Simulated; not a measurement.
# Timings for Ti2O4: PBE, MP2 and more

Ti2O4 has 6 atoms, and is taken here with a charge of −1 and with spin multiplicity 2. A run at the MP2/def2-TZVPD level (256 basis functions) finished in 54 s, on 4 threads of an Arm Neoverse V2, building on an earlier run. Every run below took under five minutes.

Neighbour distances: Ti–Ti 2.80 Å, Ti–O 1.82 to 1.91 Å, O–O 1.47 Å. Single points, run with an electronic-structure code. Settings: def2-TZVPD (256 functions); unrestricted; no search from other starts; started from an earlier run. Hardware for each run: 4 threads of an Arm Neoverse V2.
- PBE-D4 (also forces): 10 s; energy −1999.17079 hartree
- B97M-V: 91 s; energy −1999.34594 hartree
- r²SCAN-D4: 48 s; energy −1999.68397 hartree
- PBE0-D4: 38 s; energy −1999.14235 hartree
- PBE-QIDH (14 frozen orbitals): 52 s; energy −1998.80738 hartree
- MP2 (14 frozen orbitals): 54 s; energy −1997.88300 hartree, correlation energy −1.60579 hartree

No ratio to PBE-D4 is drawn for the higher levels, since the runs differ in settings. The highest filled level lies above zero in at least one run, where the extra charge is then held only by the finite basis. ⟨S²⟩ of the unrestricted determinant reaches 2.28, against 0.75 for a pure spin state.

The MP2 run was launched with `dft run in.yaml --threads 4 --pin off --events-out ev --progress --plain --max-ram 4787MiB`.

Each time is the wall time of a single run on a shared host, where other jobs can slow it. The program was a development build of December 2026, and later builds may differ in speed. The results hold for the settings shown, and need not be converged.
